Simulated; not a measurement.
TaH3O4: results and run times by method

TaH3O4 has 8 atoms, and is taken here as neutral and with spin multiplicity 1. A run at the CCSD(T)/def2-TZVP level (182 basis functions) took 98 s, on 4 threads of an Arm Neoverse V1, building on an earlier run. Every run below took under five minutes.

Neighbour distances: Ta–O 1.73 to 2.27 Å, O–O 1.47 Å, Ta–H 1.78 Å, O–H 0.97 to 0.99 Å. Single points, run with an electronic-structure code. Settings: def2-TZVP (182 functions); no search from other starts; core potential; started from an earlier run. Each one ran with 4 threads of an Arm Neoverse V1.

Method     Energy (hartree)  Correlation energy (hartree)  HOMO–LUMO gap (eV)  Dipole (D)  Wall time  Notes
PBE-D4     −359.67838        –                             4.52                1.19        2.0 s      also forces
r²SCAN-D4  −359.83039        –                             5.21                –           3.2 s
HF         −357.76631        –                             14.69               –           1.1 s
PBE0-D4    −359.60226        –                             7.51                –           2.1 s
PBE-QIDH   −359.44181        –                             –                   –           4.0 s      4 frozen orbitals
CCSD(T)    −359.13333        −1.36702                      –                   –           98 s       4 frozen orbitals

No ratio to PBE-D4 is drawn for the higher levels, since the runs differ in settings.

The CCSD(T) run was launched with:
    dft run in.yaml --threads 4 --pin off --events-out ev --progress --plain --max-ram 3916MiB

Each time is the wall time of a single run on a shared host, where other jobs can slow it. The program was a development build of December 2026, and later builds may differ in speed. Results belong to these settings; their convergence is not shown here.
